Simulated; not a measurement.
# Timings for AlSiPH6: PBE, CCSD(T) and more

AlSiPH6 has 9 atoms, and is taken here with a charge of +1 and with spin multiplicity 2. A run at the CCSD(T)/def2-TZVPP level (210 basis functions) finished in 8.8 min, on 2 threads of an Intel Xeon Platinum 8581C (Emerald Rapids). Every run below took under ten minutes.

Neighbour distances include: Si–P 2.27 Å, Al–Si 2.45 Å, P–H 1.42 Å, Si–H 1.49 Å. Single points, computed with an electronic-structure code. Settings: unrestricted. Hardware for each run: 2 threads of an Intel Xeon Platinum 8581C (Emerald Rapids).

| Method | Basis | Energy (hartree) | Correlation energy (hartree) | Wall time | Notes |
| --- | --- | --- | --- | --- | --- |
| PBE-D4 | def2-TZVPP (210 functions) | −876.10014 | – | 8.0 s |  |
| r²SCAN-D4 | def2-TZVPP (210 functions) | −876.46484 | – | 16 s |  |
| B3LYP-D4 | def2-TZVPP (210 functions) | −876.62687 | – | 17 s |  |
| PBE0-D4 | def2-TZVPP (210 functions) | −876.17861 | – | 9.0 s |  |
| ωB97M-V | def2-TZVPP (210 functions) | −876.45497 | – | 29 s |  |
| B2PLYP | def2-TZVPP (210 functions) | −876.16996 | – | 14 s | 15 frozen orbitals |
| MP2 | def2-QZVPP (390 functions) | −875.15719 | −0.35283 | 64 s | 15 frozen orbitals |
| RPA@HF | STO-3G (33 functions) | −864.95145 | −0.15348 | 0.30 s | 15 frozen orbitals |
| CCSD(T) | def2-TZVPP (210 functions) | −875.18559 | −0.40751 | 8.8 min | 15 frozen orbitals |

No ratio to PBE-D4/def2-TZVPP is drawn for the higher levels, because of different settings or searches for a lower state. The T1 diagnostic reaches 0.050, so coupled cluster is less dependable here than usual.

The CCSD(T)/def2-TZVPP run was launched with `dft run in.yaml --threads 2 --pin off --events-out ev --progress --plain --max-ram 4352MiB`.

Each time is the wall time of a single run on a host shared with other jobs, which makes it rough. The program was a development build of December 2026, and later builds may differ in speed. Unless noted, its times include a search for a lower state from other starts. The results hold for the settings shown, and need not be converged.
